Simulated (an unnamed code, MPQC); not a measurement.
# What HF and PBE0 cost for MgClF

MgClF has 3 atoms, and is taken here with a charge of −1 and with spin multiplicity 2. A run at the PBE0/def2-mTZVPP level (65 basis functions) took 0.50 s in the unnamed code, on 4 threads of an Arm Neoverse V1. Every run below took under a minute.

Neighbour distances: Mg–Cl 2.17 Å, Mg–F 1.74 Å. Single point, run with the unnamed code. Settings: def2-mTZVPP (65 functions); unrestricted; density fitting. PBE0 took 0.50 s on 4 threads of an Arm Neoverse V1. Result: energy −759.96161 hartree.

Another geometry was used too. Neighbour distances: Mg–Cl 2.10 Å, Mg–F 1.70 Å. Single point, computed with MPQC 2.3.1. Settings: 6-31++G** (62 functions); unrestricted; started from an earlier run. HF took 13 s on 1 thread of an Arm Neoverse V1. Result: energy −758.64063 hartree.

The PBE0/def2-mTZVPP run was launched with `dft run in.yaml --threads 4 --pin off --events-out ev --progress --plain --max-ram 10444MiB`.

Each time is the wall time of a single run on a host shared with other jobs, which makes it rough. The times of the unnamed code are those of a development build of December 2026. Unless noted, its times include a search for a lower state from other starts. Results belong to these settings; their convergence is not shown here.
